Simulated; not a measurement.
# What PBE0 and PBE0-DH cost for MoSOF2

MoSOF2 has 5 atoms, and is taken here with a charge of −1 and with spin multiplicity 2. A run at the PBE0-DH/x2c-TZVPPall level (214 basis functions) finished in 38 s, on 4 threads of an Intel Xeon 6975P-C (Granite Rapids). Every run below took under a minute.

Neighbour distances: Mo–S 2.10 Å, Mo–F 1.83 Å, Mo–O 1.66 Å. Single point, run with an electronic-structure code. Settings: def2-TZVPD (206 functions); unrestricted; no search from other starts; core potential. PBE0 took 2.9 s on 2 threads of an AMD EPYC 9B45 (Zen 5). Result: energy −741.27111 hartree.

Another geometry was used too. Neighbour distances: Mo–S 2.09 Å, Mo–F 1.83 Å, Mo–O 1.66 Å. Single point with forces, computed with an electronic-structure code. Settings: x2c-TZVPPall (214 functions); unrestricted. PBE0-DH (22 frozen orbitals) took 38 s on 4 threads of an Intel Xeon 6975P-C (Granite Rapids). Result: energy −4722.41335 hartree.

The PBE0-DH/x2c-TZVPPall run was launched with `dft run in.yaml --threads 4 --pin off --events-out ev --progress --plain --max-ram 10444MiB`.

Times are wall-clock times, each measured once on a host shared with other jobs, which makes it rough. The program was a development build of December 2026, and later builds may differ in speed. Unless noted, its times include a search for a lower state from other starts. Results belong to these settings; their convergence is not shown here.
